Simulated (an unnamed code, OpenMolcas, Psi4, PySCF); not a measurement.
# Timings for AsH3: PBE, full CI and more

AsH3 has 4 atoms, and is taken here with a charge of +1 and with spin multiplicity 2. A run at the full CI/cc-pVDZ level (42 basis functions) needed 12 s in the unnamed code, on one NVIDIA H100 GPU and 2 threads of an AMD EPYC 7R13 (Zen 3). Every run below took under five minutes.

Neighbour distances: As–H 1.50 Å. The geometry need not be a minimum. Single points, run with the unnamed code.

| Method | Basis | Energy (hartree) | Correlation energy (hartree) | Wall time | Hardware | Notes |
| --- | --- | --- | --- | --- | --- | --- |
| PBE | cc-pVTZ (85 functions) | −2237.00201 | – | 1.4 s | 1 thread, Arm Neoverse V1 | unrestricted |
| r²SCAN | cc-pVTZ (85 functions) | −2237.33640 | – | 3.9 s | 1 thread, Arm Neoverse V1 | unrestricted |
| HF | cc-pVTZ (85 functions) | −2235.66109 | – | 0.63 s | 1 thread, Arm Neoverse V1 | unrestricted |
| B3LYP | cc-pVTZ (85 functions) | −2237.39328 | – | 1.8 s | 1 thread, Arm Neoverse V1 | unrestricted |
| PBE0 | cc-pVTZ (85 functions) | −2237.07303 | – | 1.9 s | 1 thread, Arm Neoverse V1 | unrestricted |
| ωB97M-V | cc-pVTZ (85 functions) | −2237.20872 | – | 7.5 s | 1 thread, Arm Neoverse V1 | unrestricted |
| B2PLYP | cc-pVTZ (85 functions) | −2236.93104 | – | 2.6 s | 1 thread, Arm Neoverse V1 | 14 frozen orbitals; unrestricted |
| MP2 | def2-SVPD (62 functions) | −2235.43943 | −0.10198 | 0.60 s | 1 thread, Arm Neoverse V2 | 14 frozen orbitals; restricted open-shell |
| RPA@PBE | cc-pVTZ (85 functions) | −2235.90204 | −0.26427 | 2.1 s | 1 thread, Arm Neoverse V1 | 14 frozen orbitals; unrestricted |
| MRCISD+Q(3,3) | cc-pVDZ (42 functions) | −2235.71039 | – | 1.2 s | 1 thread, AMD EPYC 7R13 (Zen 3) | frozen core; restricted open-shell |
| CCSD(T) | cc-pVTZ (85 functions) | −2235.81098 | −0.14987 | 2.3 s | 1 thread, Arm Neoverse V1 | 14 frozen orbitals; unrestricted |
| CCSDT(Q) | cc-pVTZ (85 functions) | −2235.81178 | −0.15067 | 77 s | 1 thread, Arm Neoverse V1 | 14 frozen orbitals; unrestricted |
| CCSDTQ | cc-pVDZ (42 functions) | −2235.71012 | −0.12490 | 7.0 s | 1 × NVIDIA H100 + 2 threads, AMD EPYC 7R13 (Zen 3) | 14 frozen orbitals; unrestricted |
| full CI | cc-pVDZ (42 functions) | −2235.70997 | – | 12 s | 1 × NVIDIA H100 + 2 threads, AMD EPYC 7R13 (Zen 3) | 14 frozen orbitals; restricted open-shell |

No ratio to PBE/cc-pVTZ is drawn for the higher levels, because of different hardware or settings or searches for a lower state. CCSDT(Q)/cc-pVTZ lies 0.80 millihartree below CCSD(T)/cc-pVTZ.

Another geometry was used too. Neighbour distances: As–H 1.52 Å. Single points, run with Psi4 1.11. Settings: cc-pVTZ (85 functions); unrestricted.

| Method | Energy (hartree) | Correlation energy (hartree) | Hardware | Notes |
| --- | --- | --- | --- | --- |
| PBE | −2236.97613 | – | 1 thread, AMD EPYC 7571 | also forces |
| r²SCAN | −2237.30820 | – | 1 thread, Intel Xeon Platinum 8259CL (Cascade Lake) |  |
| HF | −2235.62737 | – | 1 thread, Intel Xeon Platinum 8259CL (Cascade Lake) |  |
| HSE06 | −2237.03477 | – | 1 thread, Intel Xeon Platinum 8259CL (Cascade Lake) | also forces |
| B2PLYP | −2236.92628 | – | 1 thread, AMD EPYC 7571 | 9 frozen orbitals; density fitting for correlation |
| MP2 | −2235.82461 | −0.19724 | 1 thread, Intel Xeon Platinum 8259CL (Cascade Lake) | 9 frozen orbitals |
| MP3 | −2235.84056 | −0.21318 | 1 thread, Intel Xeon 6975P-C (Granite Rapids) | 9 frozen orbitals |
| CCSD | −2235.84758 | −0.22020 | 1 thread, Intel Xeon Platinum 8259CL (Cascade Lake) | 9 frozen orbitals |

MP2 gives 90 % of the correlation energy of CCSD.

The geometry is the same as just above. Single points, computed with PySCF 2.14.0. Settings: cc-pVTZ (85 functions); unrestricted. Each run used 1 thread of an Arm Neoverse V2.

| Method | Energy (hartree) | Correlation energy (hartree) | Notes |
| --- | --- | --- | --- |
| PBE | −2236.97613 | – |  |
| r²SCAN | −2237.30822 | – |  |
| B3LYP | −2237.36592 | – |  |
| B2PLYP | −2236.92629 | – | 9 frozen orbitals |
| CCSD(T) | −2235.85502 | −0.22765 | 9 frozen orbitals |

The geometry is the same as just above. Single points, computed with OpenMolcas 26.06. Settings: cc-pVTZ (85 functions); unrestricted. Hardware for each run: 1 thread of an Arm Neoverse V1.

| Method | Energy (hartree) |
| --- | --- |
| PBE | −2236.97611 |
| r²SCAN | −2237.30826 |
| HF | −2235.62737 |
| B3LYP | −2237.36591 |

The full CI/cc-pVDZ run was launched with `dft run in.yaml --threads 2 --pin off --events-out ev --progress --plain --max-ram 24576MiB --backend cuda --devices 0, --max-vram 18GiB`.

Each time is the wall time of a single run on a host shared with other jobs, which makes it rough. Other jobs may have used the GPU too. The times of the unnamed code are those of a development build of December 2026. Unless noted, its times include a search for a lower state from other starts. The results hold for the settings shown, and need not be converged.
